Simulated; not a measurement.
# The cost of calculations on Ag2Ga2Se3S

The system is a crystal of composition Ag2Ga2Se3S. A run at the HSE06 level (8 atoms, 4×4×4 k mesh) took 7.3 min, on 4 threads of an Arm Neoverse V1.

Cell: 8 atoms, space group C2, edges of 6.842, 6.842 and 5.884 Å, angles of 115.3°, 115.3° and 52.1°, 23.90 Å³ per atom. Single points with forces, stress and bands on a path, computed with an electronic-structure code. Settings: no spin polarisation. Each one ran with 4 threads of an Arm Neoverse V1.

| Method | Basis | k mesh | Gap (eV) | Pressure (GPa) | Largest force (eV/Å) | Wall time | Notes |
| --- | --- | --- | --- | --- | --- | --- | --- |
| PBE | PAW, 420 eV | 6×6×6 | 0.59 | 2.0 | 0.238 | 47 s |  |
| r²SCAN | PAW, 500 eV | 6×6×6 | 1.07 | 0.0 | 0.003 | 61 s |  |
| HSE06 | PAW, 420 eV | 4×4×4 | 1.64 | 0.6 | 0.048 | 7.3 min |  |
| PBE0 | PAW, 420 eV | 4×4×4 | 2.27 | 0.4 | 0.068 | 6.6 min | also fields on a grid |

No ratio to PBE is drawn for r²SCAN, HSE06 or PBE0, since the runs differ in settings.

Starting cell: 8 atoms, space group C2, edges of 6.947, 6.947 and 5.933 Å, angles of 114.8°, 114.8° and 51.3°, 24.74 Å³ per atom. Relaxation of cell and atoms, computed with an electronic-structure code. Further output: fields on a grid. Settings: plane waves to 500 eV with PAW; a 4×4×4 k mesh; no spin polarisation. r²SCAN took 3.7 min on 4 threads of an Arm Neoverse V1. Result: relaxed volume 23.90 Å³/atom, gap 1.07 eV.

The HSE06 run was launched with `dft run input.yaml --threads 4 --pin off --max-ram 5529MiB --backend cpu --events-out ev --progress --plain --runs-dir out`.

Each time is the wall time of a single run on a host shared with other jobs, which makes it rough. The program was a development build of December 2026, and later builds may differ in speed. Gaps are read on the k mesh, which can miss the band edges. Results belong to these settings; their convergence is not shown here.
